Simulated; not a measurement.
# The cost of calculations on Si24TeO47

The system is a supercell of composition Si24TeO47. A run at the HSE06 level (72 atoms, 1×1×1 shifted k mesh) needed 11 s, on one NVIDIA GB200 GPU and 8 threads of an Arm Neoverse V2.

Cell: 72 atoms, edges of 9.902, 9.902 and 10.886 Å, angles of 90°, 90° and 120°, 12.84 Å³ per atom. Single points with forces, populations and analysis of states, run with an electronic-structure code. Settings: a 1×1×1 shifted k mesh; no spin polarisation; symmetry off.
- LDA (plane waves to 420 eV with PAW): 5.0 s on one NVIDIA H100 GPU and 4 threads of an AMD EPYC 7R13 (Zen 3); gap 4.06 eV, largest force 0.318 eV/Å
- PBE (plane waves to 420 eV with PAW): 5.3 s on one NVIDIA H100 GPU and 4 threads of an AMD EPYC 7R13 (Zen 3); gap 4.25 eV, largest force 0.139 eV/Å
- r²SCAN (plane waves to 500 eV with PAW): 3.3 s on one NVIDIA GB200 GPU and 8 threads of an Arm Neoverse V2; gap 4.69 eV, largest force 0.297 eV/Å
- HSE06 (plane waves to 420 eV with PAW): 11 s on one NVIDIA GB200 GPU and 8 threads of an Arm Neoverse V2; gap 5.41 eV, largest force 0.361 eV/Å
- PBE0 (plane waves to 420 eV with PAW): 28 s on one NVIDIA H100 GPU and 4 threads of an AMD EPYC 7R13 (Zen 3); gap 6.17 eV, largest force 0.370 eV/Å

No ratio to PBE is drawn for r²SCAN, HSE06 or PBE0, because of different hardware or settings or a GPU on a shared host. The gap is 1.16 eV wider with HSE06 than with PBE.

Starting cell: 72 atoms, edges of 9.902, 9.902 and 10.886 Å, angles of 90°, 90° and 120°, 12.84 Å³ per atom. Its atoms' positions may differ from those above. Relaxation of the atoms, run with an electronic-structure code. Further output: populations and analysis of states. Settings: plane waves to 420 eV with PAW; a 1×1×1 shifted k mesh; no spin polarisation; symmetry off. HSE06 took 23 s on one NVIDIA GB200 GPU and 8 threads of an Arm Neoverse V2. Result: gap 5.53 eV.

The HSE06 (single point) run was launched with `dft run in.yaml --threads 8 --pin off --max-ram 118750MiB --runs-dir r --events-out ev --progress --plain --backend cuda --devices 0, --max-vram 170GiB`.

Each time is the wall time of a single run on a shared host, where other jobs can slow it. Other jobs may have used the GPU too. The times of the program are those of a development build of December 2026. Gaps lie between the cell's highest filled and lowest empty level on the k mesh. The 1×1×1 mesh is coarse, and a denser one would cost more. The results hold for the settings shown, and need not be converged.
